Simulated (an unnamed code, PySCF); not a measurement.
# C5H7FO at 5 levels of theory: results, times and hardware

C5H7FO (SMILES CC(=O)C=C(C)F) has 14 atoms, and is taken here as neutral and with spin multiplicity 1. A run at the CCSD(T)/def2-SVP level (133 basis functions) finished in 7.2 s in the unnamed code, on 4 threads of an AMD EPYC 9R45 (Zen 5).

Neighbour distances: C–F 1.35 Å, C–O 1.21 Å, C–C 1.34 to 1.51 Å, C–H 1.08 to 1.09 Å. NMR calculations, computed with PySCF 2.14.0 (with in-house routines). Settings: pcSseg-1 (154 functions); density fitting. Each run used 1 thread of an Arm Neoverse V2.
- LDA: mean C shielding 70.1 ppm, mean H shielding 28.26 ppm, HOMO–LUMO gap 3.25 eV
- PBE0 (also field gradients): mean C shielding 76.5 ppm, mean H shielding 28.72 ppm, HOMO–LUMO gap 5.92 eV

Another geometry was used too. Neighbour distances: C–F 1.34 Å, C–O 1.22 Å, C–C 1.35 to 1.52 Å, C–H 1.09 to 1.10 Å. Single points, run with the unnamed code. Each run used 4 threads of an AMD EPYC 9R45 (Zen 5).
- MP2 (def2-TZVPP, 315 functions; 7 frozen orbitals): 3.0 s; energy −369.14341 hartree, correlation energy −1.29373 hartree
- CCSD(T) (def2-SVP, 133 functions; 7 frozen orbitals): 7.2 s; energy −368.54376 hartree, correlation energy −1.12392 hartree

No ratio is drawn from the two times, since the runs differ in settings.

Another geometry was used too. Neighbour distances: C–F 1.35 Å, C–O 1.21 Å, C–C 1.33 to 1.51 Å, C–H 1.08 to 1.09 Å. Single point, run with the unnamed code. Settings: def2-SVP (133 functions); no search from other starts. r²SCAN-D4 took 0.54 s on 4 threads of an AMD EPYC 9R45 (Zen 5). Result: energy −369.31404 hartree.

The CCSD(T)/def2-SVP run was launched with `dft run input.yaml --threads 4 --pin off --max-ram 7830MiB --events-out events.jsonl --progress --plain --runs-dir runs`.

Times are wall-clock times, each measured once on a shared host, where other jobs can slow it. The unnamed code was a development build of December 2026, and later builds may differ in speed. Unless noted, its times include a search for a lower state from other starts. Results belong to these settings; their convergence is not shown here.
